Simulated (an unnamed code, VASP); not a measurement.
# CaTa2N4 at 2 levels of theory: results, times and hardware

The system is a crystal of composition CaTa2N4. A relaxation of cell and atoms at the r²SCAN+rVV10 level (7 atoms, 8×8×8 k mesh) needed 2.4 min in the unnamed code, on 4 threads of an Arm Neoverse V1.

Starting cell: 7 atoms, space group R3m, edges of 10.665 Å, angles of 16.9°, 12.83 Å³ per atom. Relaxation of cell and atoms, run with the unnamed code. Settings: plane waves to 500 eV with PAW; an 8×8×8 k mesh; no spin polarisation. r²SCAN+rVV10 took 2.4 min on 4 threads of an Arm Neoverse V1. Result: relaxed volume 12.57 Å³/atom, gap 1.96 eV.

The cell is the same as at the start above. Single point with forces and stress, computed with VASP 6.6.1. Settings: plane waves to 600 eV with PAW (Ca_sv, N, Ta_pv); an 8×8×8 k mesh; no spin polarisation; PBEsol with 1 MPI rank on an AMD EPYC (Zen 5). Result: gap 1.53 eV, pressure 0.7 GPa, largest force 0.089 eV/Å.

The r²SCAN+rVV10 run was launched with `dft run input.yaml --threads 4 --pin off --max-ram 4608MiB --backend cpu --events-out ev --progress --plain --runs-dir out`.

Each time is the wall time of a single run on a host shared with other jobs, which makes it rough. The unnamed code was a development build of December 2026, and later builds may differ in speed. Gaps are read on the k mesh, which can miss the band edges. The results hold for the settings shown, and need not be converged.
